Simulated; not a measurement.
# What HF and r²SCAN cost for CH4ClFSiTe

CH4ClFSiTe (SMILES F[SiH2]C[Te]Cl) has 9 atoms, and is taken here as neutral and with spin multiplicity 1. A run at the r²SCAN-D4/def2-SVP level (110 basis functions) took 2.4 s, on 2 threads of an Arm Neoverse V1. Every run below took under ten seconds.

Neighbour distances include: Te–Cl 2.33 Å, C–Te 2.16 Å, Si–F 1.61 Å, Si–C 1.89 Å. Single points, run with an electronic-structure code. Hardware for each run: 2 threads of an Arm Neoverse V1.

| Method | Basis | Energy (hartree) | Wall time | Notes |
| --- | --- | --- | --- | --- |
| r²SCAN-D4 | def2-SVP (110 functions) | −1157.76876 | 2.4 s | no search from other starts; core potential |
| HF | STO-3G (59 functions) | −7425.14516 | 0.54 s |  |

No cost ratio is given, since the runs differ in settings.

The r²SCAN-D4/def2-SVP run was launched with `dft run input.yaml --threads 2 --pin off --max-ram 4350MiB --events-out events.jsonl --progress --plain --runs-dir runs`.

Each time is the wall time of a single run on a host shared with other jobs, which makes it rough. The times of the program are those of a development build of December 2026. Unless noted, its times include a search for a lower state from other starts. Results belong to these settings; their convergence is not shown here.
